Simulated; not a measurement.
# What PBE and CCSD(T) cost for CH2F

CH2F has 4 atoms, and is taken here with a charge of −1 and with spin multiplicity 1. A run at the CCSD(T)/def2-TZVPPD level (111 basis functions) finished in 6.5 s, on 2 threads of an Arm Neoverse N1.

Neighbour distances: C–F 1.35 Å, C–H 1.13 Å. No bond of normal length joins CHF and H, which come within 18.15 Å. Single points, computed with an electronic-structure code. Settings: def2-TZVPPD (111 functions). Hardware for each run: 2 threads of an Arm Neoverse N1.

| Method | Energy (hartree) | Correlation energy (hartree) | HOMO–LUMO gap (eV) | Wall time | Notes |
| --- | --- | --- | --- | --- | --- |
| PBE-D4 | −138.87740 | – | – | 1.4 s |  |
| r²SCAN-D4 | −138.94792 | – | – | 2.4 s |  |
| B3LYP-D4 | −139.01839 | – | – | 1.5 s |  |
| PBE0-D4 | −138.85043 | – | 0.19 | 1.4 s |  |
| ωB97M-V | −138.92674 | – | – | 4.3 s |  |
| CCSD(T) | −138.73779 | −0.45476 | – | 6.5 s | 2 frozen orbitals |

On like hardware and at like settings, r²SCAN-D4 took about 1.7 times as long as PBE-D4, ωB97M-V about 3.0 times and CCSD(T) about 4.6 times.

The CCSD(T) run was launched with `dft run in.yaml --threads 2 --pin off --events-out ev --progress --plain --max-ram 4352MiB`.

Each time is the wall time of a single run on a host shared with other jobs, which makes it rough. The program was a development build of December 2026, and later builds may differ in speed. Unless noted, its times include a search for a lower state from other starts. Results belong to these settings; their convergence is not shown here.
